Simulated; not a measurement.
Timings for ZnGeSi2H2: HF and r²SCAN

ZnGeSi2H2 has 6 atoms, and is taken here as neutral and with spin multiplicity 1. A run at the r²SCAN-D4/def2-SVP level (109 basis functions) took 3.3 s, on 2 threads of an Arm Neoverse V2. Every run below took under ten seconds.

Neighbour distances include: Zn–Ge 2.42 Å, Ge–Si 2.50 Å, Zn–Si 2.53 Å, Si–Si 2.27 Å. No bond of normal length joins ZnGeSi2H and H, which come within 2.29 Å. Single points, computed with an electronic-structure code. Hardware for each run: 2 threads of an Arm Neoverse V2.

Method     Basis                     Energy (hartree)  HOMO–LUMO gap (eV)  Wall time  Notes
r²SCAN-D4  def2-SVP (109 functions)  −4435.68350       2.04                3.3 s      no search from other starts
HF         STO-3G (56 functions)     −4381.16057       –                   2.9 s

No ratio is drawn from the two times, since the runs differ in settings.

The r²SCAN-D4/def2-SVP run was launched with:
    dft run input.yaml --threads 2 --pin off --max-ram 4350MiB --events-out events.jsonl --progress --plain --runs-dir runs

Each time is the wall time of a single run on a host shared with other jobs, which makes it rough. The times of the program are those of a development build of December 2026. Unless noted, its times include a search for a lower state from other starts. Results belong to these settings; their convergence is not shown here.
